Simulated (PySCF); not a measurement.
# The cost of calculations on C2H7B2N2P

C2H7B2N2P (SMILES C#CB(N)NBP) has 14 atoms, and is taken here as neutral and with spin multiplicity 1. An NMR calculation at the PBE0/def2-SVPD level (200 basis functions) finished in 32 s in PySCF, on 1 thread of an Intel Xeon Platinum 8488C (Sapphire Rapids).

Neighbour distances include: B–P 1.91 Å, C–C 1.20 Å, B–N 1.39 to 1.45 Å, B–C 1.53 Å. NMR calculations, run with PySCF 2.14.0 (with in-house routines). Settings: density fitting. Each run used 1 thread of an Intel Xeon Platinum 8488C (Sapphire Rapids).
- BP86 (pcSseg-1, 161 functions): 30 s; mean C shielding 89.4 ppm, mean H shielding 28.09 ppm, HOMO–LUMO gap 4.11 eV
- PBE0 (def2-SVPD, 200 functions): 32 s; mean C shielding 109.0 ppm, mean H shielding 28.22 ppm, HOMO–LUMO gap 6.02 eV

No ratio is drawn from the two times, since the runs differ in settings.

Times are wall-clock times, each measured once on a shared host, where other jobs can slow it. Results belong to these settings; their convergence is not shown here.
